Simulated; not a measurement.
What PBE and r²SCAN cost for Zn4Te3S

The system is a crystal of composition Zn4Te3S. A run at the r²SCAN level (8 atoms, 4×4×4 k mesh) took 17 s, on 2 threads of an Arm Neoverse V1. Every run below took under a minute.

Cell: 8 atoms, space group P-43m, edges of 5.936 Å, angles of 90°, 26.14 Å³ per atom. Single points with forces, stress and bands on a path, run with an electronic-structure code. Settings: a 4×4×4 k mesh; no spin polarisation. Each run used 2 threads of an Arm Neoverse V1.

Method  Basis        Gap (eV)  Pressure (GPa)  Largest force (eV/Å)  Wall time
PBE     PAW, 420 eV  1.06      1.6             0.012                 8.5 s
r²SCAN  PAW, 500 eV  1.54      0.0             0.001                 17 s

No ratio is drawn from the two times, since the runs differ in settings.

The r²SCAN run was launched with:
    dft run input.yaml --threads 2 --pin off --max-ram 3686MiB --backend cpu --events-out ev --progress --plain --runs-dir out

Times are wall-clock times, each measured once on a shared host, where other jobs can slow it. The program was a development build of December 2026, and later builds may differ in speed. Gaps are read on the k mesh, which can miss the band edges. Results belong to these settings; their convergence is not shown here.
